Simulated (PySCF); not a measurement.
BH2TeO2 at 7 levels of theory: results, times and hardware

BH2TeO2 has 6 atoms, and is taken here with a charge of −1 and with spin multiplicity 1. A run at the CCSD(T)/def2-SVPD level (117 basis functions) took 1.8 min in PySCF, on 1 thread of an Intel Xeon Platinum 8559C (Emerald Rapids).

Neighbour distances: B–Te 2.18 Å, B–O 1.35 to 1.36 Å, O–H 0.96 Å. Single points, run with PySCF 2.14.0. Settings: def2-SVPD (117 functions); core potential. Each one ran with 1 thread of an Intel Xeon Platinum 8559C (Emerald Rapids).

Method   Energy (hartree)  Correlation energy (hartree)  HOMO–LUMO gap (eV)  Wall time  Notes
BLYP     −444.49623        –                             2.14                23 s
PBE      −444.38321        –                             2.29                25 s
M06-L    −444.71700        –                             2.80                39 s
r²SCAN   −444.59907        –                             3.01                36 s
B3LYP    −444.68111        –                             3.29                23 s
PBE0     −444.40464        –                             3.72                23 s
CCSD(T)  −443.26312        −0.64533                      –                   1.8 min    7 frozen orbitals

On like hardware and at like settings, r²SCAN took about 1.5 times as long as PBE, PBE0 about as long and CCSD(T) about 4.3 times. The highest filled level lies above zero in at least one run, where the extra charge is then held only by the finite basis.

The CCSD(T) run was launched with:
    OMP_NUM_THREADS=1 python input.py

Each time is the wall time of a single run on a shared host, where other jobs can slow it. Results belong to these settings; their convergence is not shown here.
